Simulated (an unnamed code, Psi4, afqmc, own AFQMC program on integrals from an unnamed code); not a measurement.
# What PBE and CCSDT(Q) cost for CH4Se

CH4Se (SMILES C[SeH]) has 6 atoms, and is taken here as neutral and with spin multiplicity 1. A run at the CCSDT(Q)/def2-TZVP level (103 basis functions) needed 8.0 s in the unnamed code, on one NVIDIA H100 GPU and 1 thread of an AMD EPYC 7R13 (Zen 3).

Neighbour distances: C–Se 1.95 Å, Se–H 1.47 Å, C–H 1.09 Å. Single points, run with the unnamed code. Settings: def2-SVPD (93 functions). Hardware for each run: 1 thread of an Arm Neoverse V1.

| Method | Energy (hartree) | Correlation energy (hartree) | HOMO–LUMO gap (eV) | Wall time | Notes |
| --- | --- | --- | --- | --- | --- |
| PBE | −2441.31704 | – | 4.41 | 5.4 s |  |
| revPBE | −2441.53085 | – | 4.41 | 5.4 s |  |
| r²SCAN | −2441.70532 | – | 5.06 | 9.6 s |  |
| HF | −2439.71150 | – | 11.09 | 2.5 s |  |
| B3LYP | −2441.77895 | – | 5.87 | 6.6 s |  |
| HSE06 | −2441.40466 | – | 5.61 | 6.9 s |  |
| PBE0 | −2441.40426 | – | 6.37 | 6.6 s |  |
| B2PLYP | −2441.29876 | – | – | 9.6 s | 10 frozen orbitals |
| MP2 | −2440.11464 | −0.40315 | – | 3.3 s | 10 frozen orbitals |
| RPA@PBE | −2440.32894 | −0.63935 | – | 12 s | 10 frozen orbitals |
| CCSD(T) | −2440.15113 | −0.43963 | – | 20 s | 10 frozen orbitals |

On like hardware and at like settings, r²SCAN took about 1.8 times as long as revPBE, B2PLYP about 1.8 times and RPA@PBE about 2.2 times. No ratio to revPBE is drawn for the other higher levels, because of different settings or possibly different loads on the hosts. MP2 gives 92 % of the correlation energy of CCSD(T).

Another geometry was used too. Neighbour distances: C–Se 1.95 Å, Se–H 1.47 Å, C–H 1.10 Å. Single points, run with the unnamed code.

| Method | Basis | Energy (hartree) | Correlation energy (hartree) | Wall time | Hardware | Notes |
| --- | --- | --- | --- | --- | --- | --- |
| PBE | def2-TZVP (103 functions) | −2441.65197 | – | 2.0 s | 1 thread, AMD EPYC 7R13 (Zen 3) | unrestricted |
| CCSD(T) | def2-TZVPP (135 functions) | −2440.44010 | −0.38984 | 1.9 s | 1 × NVIDIA H100 + 1 thread, AMD EPYC 7R13 (Zen 3) | 15 frozen orbitals |
| CCSDT(Q) | def2-TZVP (103 functions) | −2440.42936 | −0.38062 | 8.0 s | 1 × NVIDIA H100 + 1 thread, AMD EPYC 7R13 (Zen 3) | 15 frozen orbitals |

No ratio to PBE/def2-TZVP is drawn for CCSD(T)/def2-TZVPP or CCSDT(Q)/def2-TZVP, since the runs differ in hardware and settings.

The geometry is the same as just above. Single point, computed with afqmc (an in-house AFQMC program). Settings: def2-TZVP (103 functions); 14 correlated electrons; integrals made beforehand. AFQMC/HF (phaseless, with the HF trial state; statistical error 1.04 millihartree) result: energy −2440.43116 hartree.

Neighbour distances: C–Se 1.95 Å, Se–H 1.47 Å, C–H 1.09 Å. Single points, run with Psi4 1.11. Settings: def2-SVPD (93 functions).

| Method | Energy (hartree) | Correlation energy (hartree) | HOMO–LUMO gap (eV) | Dipole (D) | Notes |
| --- | --- | --- | --- | --- | --- |
| PBE | −2441.31704 | – | 4.41 | 1.38 | also forces |
| r²SCAN | −2441.70502 | – | 5.06 | 1.47 |  |
| HF | −2439.71150 | – | 11.09 | 1.58 |  |
| HSE06 | −2441.39295 | – | 5.60 | 1.43 | also forces |
| B2PLYP | −2441.29875 | – | – | – | 10 frozen orbitals; density fitting for correlation |
| MP2 | −2440.11464 | −0.40315 | – | – | 10 frozen orbitals |
| MP3 | −2440.13211 | −0.42061 | – | – | 10 frozen orbitals |
| CCSD(T) | −2440.15113 | −0.43963 | – | – | 10 frozen orbitals |

MP2 gives 92 % of the correlation energy of CCSD(T).

The CCSDT(Q)/def2-TZVP run was launched with `dft run in.yaml --threads 1 --pin off --events-out ev --progress --plain --max-ram 16896MiB --backend cuda --devices 0, --max-vram 18GiB`.

Each time is the wall time of a single run on a host shared with other jobs, which makes it rough. Other jobs may have used the GPU too. The times of the unnamed code are those of a development build of December 2026. Unless noted, its times include a search for a lower state from other starts. The results hold for the settings shown, and need not be converged.
